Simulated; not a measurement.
# InSn7O15 at 3 levels of theory: results, times and hardware

The system is a supercell of composition InSn7O15. A run at the HSE06 level (23 atoms, 1×1×1 shifted k mesh) finished in 39 s, on 8 threads of an Arm Neoverse V2, building on an earlier run. Every run below took under a minute.

Cell: 23 atoms, edges of 6.827, 6.827 and 6.476 Å, angles of 90°, 13.12 Å³ per atom. Single points with forces, run with an electronic-structure code. Settings: a 1×1×1 shifted k mesh; spin-polarised; total moment held. Each run used 8 threads of an Arm Neoverse V2.

| Method | Basis | Gap (eV) | Largest force (eV/Å) | Net moment (μB) | Wall time | Notes |
| --- | --- | --- | --- | --- | --- | --- |
| PBE | PAW (an earlier set), 550 eV | 0.49 | 0.008 | 1.00 | 3.8 s |  |
| r²SCAN | PAW (an earlier set), 500 eV | 0.84 | 0.138 | 1.00 | 5.9 s |  |
| HSE06 | PAW (an earlier set), 420 eV | 1.43 | 0.286 | 1.00 | 39 s | started from an earlier run; also populations, field gradients and analysis of states |

No ratio to PBE is drawn for r²SCAN or HSE06, since the runs differ in settings. At one k point in this cell, the results of HSE06 may be off.

The HSE06 run was launched with `dft run input.yaml --threads 8 --pin off --max-ram 19783MiB --backend cpu --events-out ev --progress --plain --runs-dir out`.

Each time is the wall time of a single run on a shared host, where other jobs can slow it. The times of the program are those of a development build of December 2026. With spin, its times can include a search for a lower state. Gaps lie between the cell's highest filled and lowest empty level on the k mesh. The 1×1×1 mesh is coarse, and a denser one would cost more. Results belong to these settings; their convergence is not shown here.
